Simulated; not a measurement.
# What PBEsol and HSE06 cost for In32P33

The system is a supercell of composition In32P33. A run at the HSE06 level (65 atoms, 1×1×1 shifted k mesh) needed 88 s, on one NVIDIA GB300 GPU and 8 threads of an Arm Neoverse V2. Every run below took under five minutes.

Cell: 65 atoms, edges of 11.756 Å, angles of 90°, 25.00 Å³ per atom. Single point with forces, populations and analysis of states, computed with an electronic-structure code. Settings: plane waves to 420 eV with PAW; a 1×1×1 shifted k mesh; spin-polarised; symmetry off. HSE06 took 88 s on one NVIDIA GB300 GPU and 8 threads of an Arm Neoverse V2. Result: largest force 0.282 eV/Å.

At one k point in this cell, the results of HSE06 may be off.

Starting cell: 65 atoms, edges of 11.756 Å, angles of 90°, 25.00 Å³ per atom. Its atoms' positions may differ from those above. Relaxation of the atoms, computed with an electronic-structure code. Further output: populations. Settings: plane waves to 420 eV with PAW; a 1×1×1 shifted k mesh; spin-polarised; symmetry off. PBEsol took 23 s on one NVIDIA GB300 GPU and 8 threads of an Arm Neoverse V2. Result: gap 0.51 eV, net moment 1.00 μB.

The HSE06 run was launched with `dft run in.yaml --threads 8 --pin off --max-ram 118750MiB --runs-dir r --events-out ev --progress --plain --backend cuda --devices 0,`.

Times are wall-clock times, each measured once on a host shared with other jobs, which makes it rough. Other jobs may have used the GPU too. The times of the program are those of a development build of December 2026. With spin, its times can include a search for a lower state. Gaps lie between the cell's highest filled and lowest empty level on the k mesh. The results hold for the settings shown, and need not be converged.
